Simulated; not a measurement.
# The cost of calculations on H3S2O

H3S2O has 6 atoms, and is taken here with a charge of +1 and with spin multiplicity 1. A run at the CCSD(T)/def2-TZVPP level (157 basis functions) needed 20 s, on 2 threads of an Arm Neoverse V2.

Neighbour distances: S–S 2.02 Å, S–O 1.59 Å, S–H 1.35 Å, O–H 0.97 Å. Single points, run with an electronic-structure code. Settings: def2-TZVPP (157 functions). Hardware for each run: 2 threads of an Arm Neoverse V2.
- PBE-D4: 1.1 s; energy −872.74641 hartree
- r²SCAN-D4: 3.0 s; energy −873.06702 hartree
- B3LYP-D4: 2.1 s; energy −873.19594 hartree
- PBE0-D4: 1.9 s; energy −872.80225 hartree, HOMO–LUMO gap 6.89 eV
- ωB97M-V: 6.5 s; energy −873.08378 hartree
- CCSD(T) (11 frozen orbitals): 20 s; energy −872.07852 hartree, correlation energy −0.65507 hartree

On like hardware and at like settings, r²SCAN-D4 took about 2.6 times as long as PBE-D4, ωB97M-V about 5.7 times and CCSD(T) about 17 times.

The CCSD(T) run was launched with `dft run in.yaml --threads 2 --pin off --events-out ev --progress --plain --max-ram 4352MiB`.

Each time is the wall time of a single run on a shared host, where other jobs can slow it. The times of the program are those of a development build of December 2026. Unless noted, its times include a search for a lower state from other starts. Results belong to these settings; their convergence is not shown here.
